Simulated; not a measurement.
# K4H4: results and run times by method

K4H4 has 8 atoms, and is taken here as neutral and with spin multiplicity 3, which need not be its ground state. A run at the PBE0-D4/def2-TZVP level (156 basis functions) needed 23 s, on 4 threads of an Arm Neoverse V1.

Neighbour distances: K–K 3.77 Å, K–H 2.62 Å. Single points, run with an electronic-structure code. Settings: def2-TZVP (156 functions); unrestricted; no search from other starts. Each run used 4 threads of an Arm Neoverse V1.

| Method | Energy (hartree) | Wall time | Notes |
| --- | --- | --- | --- |
| PBE-D4 | −2401.08126 | 12 s | started from an earlier run |
| r²SCAN-D4 | −2401.80292 | 52 s | started from an earlier run |
| PBE0-D4 | −2401.25839 | 23 s |  |

No ratio to PBE-D4 is drawn for r²SCAN-D4 or PBE0-D4, because of different settings or a start from an earlier run.

The PBE0-D4 run was launched with `dft run in.yaml --threads 4 --pin off --events-out ev --progress --plain --max-ram 3916MiB`.

Times are wall-clock times, each measured once on a shared host, where other jobs can slow it. The times of the program are those of a development build of December 2026. The results hold for the settings shown, and need not be converged.
